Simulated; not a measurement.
# LuYN2: results and run times by method

The system is a crystal of composition LuYN2. A run at the HSE06 level (4 atoms, 4×4×4 k mesh) needed 28 s, on 4 threads of an Arm Neoverse N1. Every run below took under a minute.

Cell: 4 atoms, space group R-3m, edges of 5.900 Å, angles of 33.5°, 13.97 Å³ per atom. Single points with forces and stress, run with an electronic-structure code. Settings: no spin polarisation.
- PBE (plane waves to 420 eV with PAW; 6×6×6 mesh; also fields on a grid): 2.5 s on 4 threads of an Arm Neoverse N1; gap 0.02 eV, pressure 1.9 GPa, largest force 0.050 eV/Å
- r²SCAN (plane waves to 500 eV with PAW; 8×8×8 mesh): 17 s on 2 threads of an Arm Neoverse N1; gap 0.39 eV, pressure 0.0 GPa, largest force 0.001 eV/Å
- HSE06 (plane waves to 420 eV with PAW; 4×4×4 mesh; also fields on a grid): 28 s on 4 threads of an Arm Neoverse N1; gap 0.96 eV, pressure 0.6 GPa, largest force 0.188 eV/Å

No ratio to PBE is drawn for r²SCAN or HSE06, since the runs differ in hardware or settings.

The HSE06 run was launched with `dft run input.yaml --threads 4 --pin off --max-ram 3686MiB --backend cpu --events-out ev --progress --plain --runs-dir out`.

Each time is the wall time of a single run on a host shared with other jobs, which makes it rough. The times of the program are those of a development build of December 2026. Gaps are read on the k mesh, which can miss the band edges. Results belong to these settings; their convergence is not shown here.
